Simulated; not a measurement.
# Timings for C2H5BF2: r²SCAN and PBE0

C2H5BF2 (SMILES CCB(F)F) has 10 atoms, and is taken here as neutral and with spin multiplicity 3, which need not be its ground state. A run at the PBE0/def2-TZVPD level (236 basis functions) finished in 18 s, on 2 threads of an AMD EPYC 7R43 (Zen 3).

Neighbour distances: B–F 1.32 Å, C–C 1.52 Å, B–C 1.56 Å, C–H 1.10 to 1.11 Å. Single point, run with an electronic-structure code. Settings: def2-TZVPD (236 functions); unrestricted. PBE0 took 18 s on 2 threads of an AMD EPYC 7R43 (Zen 3). Result: energy −303.42452 hartree.

Another geometry was used too. Neighbour distances: B–F 1.32 Å, C–C 1.53 Å, B–C 1.58 Å, C–H 1.09 Å. Single point, computed with an electronic-structure code. Settings: def2-SVP (95 functions); unrestricted; no search from other starts. r²SCAN-D4 took 3.3 s on 2 threads of an AMD EPYC 7R43 (Zen 3). Result: energy −303.23675 hartree.

The PBE0/def2-TZVPD run was launched with `dft run input.yaml --threads 2 --pin off --max-ram 5220MiB --events-out events.jsonl --progress --plain --runs-dir runs`.

Times are wall-clock times, each measured once on a host shared with other jobs, which makes it rough. The times of the program are those of a development build of December 2026. Unless noted, its times include a search for a lower state from other starts. The results hold for the settings shown, and need not be converged.
